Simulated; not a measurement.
# B31BiAs32 at 2 levels of theory: results, times and hardware

The system is a supercell of composition B31BiAs32. A run at the HSE06 level (64 atoms, 1×1×1 shifted k mesh) finished in 16 s, on one NVIDIA GB200 GPU and 8 threads of an Arm Neoverse V2.

Cell: 64 atoms, edges of 9.536 Å, angles of 90°, 13.55 Å³ per atom. Single point with forces, populations and analysis of states, computed with an electronic-structure code. Settings: plane waves to 420 eV with PAW; a 1×1×1 shifted k mesh; no spin polarisation; symmetry off. HSE06 took 16 s on one NVIDIA GB200 GPU and 8 threads of an Arm Neoverse V2. Result: largest force 0.234 eV/Å.

At one k point in this cell, the results of HSE06 may be off.

Starting cell: 64 atoms, edges of 9.536 Å, angles of 90°, 13.55 Å³ per atom. Its atoms' positions may differ from those above. Relaxation of the atoms, computed with an electronic-structure code. Further output: populations. Settings: plane waves to 420 eV with PAW; a 1×1×1 shifted k mesh; no spin polarisation; symmetry off. PBEsol took 5.1 s on one NVIDIA GB200 GPU and 8 threads of an Arm Neoverse V2. Result: gap 0.95 eV.

The HSE06 run was launched with `dft run in.yaml --threads 8 --pin off --max-ram 118750MiB --runs-dir r --events-out ev --progress --plain --backend cuda --devices 0, --max-vram 170GiB`.

Each time is the wall time of a single run on a host shared with other jobs, which makes it rough. Other jobs may have used the GPU too. The program was a development build of December 2026, and later builds may differ in speed. Gaps lie between the cell's highest filled and lowest empty level on the k mesh. The results hold for the settings shown, and need not be converged.
